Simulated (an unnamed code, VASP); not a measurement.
# How long does HSE06 take for TiTeS?

The system is a crystal of composition TiTeS. A relaxation of cell and atoms at the HSE06 level (3 atoms, 6×6×4 k mesh) needed 5.2 min in the unnamed code, on one NVIDIA H100 GPU and 2 threads of an AMD EPYC 7R13 (Zen 3).

Starting cell: 3 atoms, space group P3m1, edges of 3.604, 3.604 and 6.526 Å, angles of 90°, 90° and 120°, 24.46 Å³ per atom. Relaxations of cell and atoms, run with the unnamed code. Settings: no spin polarisation.

| Method | Basis | k mesh | Relaxed volume (Å³/atom) | Gap (eV) | Wall time | Hardware |
| --- | --- | --- | --- | --- | --- | --- |
| PBE | PAW, 420 eV | 9×9×4 | 25.93 | none | 37 s | 2 threads, Arm Neoverse V1 |
| revPBE | PAW, 420 eV | 9×9×4 | 33.61 | none | 1.7 min | 2 threads, Arm Neoverse V1 |
| r²SCAN | PAW, 500 eV | 9×9×4 | 24.60 | none | 43 s | 2 threads, Arm Neoverse V1 |
| HSE06 | PAW, 420 eV | 6×6×4 | 25.45 | none | 5.2 min | 1 × NVIDIA H100 + 2 threads, AMD EPYC 7R13 (Zen 3) |
| PBE0 | PAW, 420 eV | 6×6×4 | 25.29 | none | 3.7 min | 1 × NVIDIA H100 + 2 threads, AMD EPYC 7R13 (Zen 3) |

No ratio to PBE is drawn for r²SCAN, HSE06 or PBE0, since the runs differ in hardware or settings.

The cell is the same as at the start above. Single points with forces and stress, run with VASP 6.6.1. Settings: no spin polarisation.

| Method | Basis | k mesh | Gap (eV) | Pressure (GPa) | Largest force (eV/Å) | Hardware |
| --- | --- | --- | --- | --- | --- | --- |
| PBE | PAW (S, Te, Ti_sv), 520 eV | 9×9×4 | none | 0.5 | 0.169 | 1 MPI rank, Intel Xeon 6975P-C (Granite Rapids) |
| r²SCAN | PAW (S, Te, Ti_sv), 550 eV | 6×6×4 | none | 0.1 | 0.026 | 1 MPI rank, Intel Xeon |
| HSE06 | PAW (S, Te, Ti_sv), 400 eV | 5×5×3 | none | −1.5 | 0.256 | 1 MPI rank, AMD EPYC 9R14 (Zen 4) |

Each step of the HSE06 (VASP) run was launched with `mpirun -np 1 vasp_std > vasp.out`.

Times are wall-clock times, each measured once on a shared host, where other jobs can slow it. Other jobs may have used the GPU too. The unnamed code was a development build of December 2026, and later builds may differ in speed. Results belong to these settings; their convergence is not shown here.
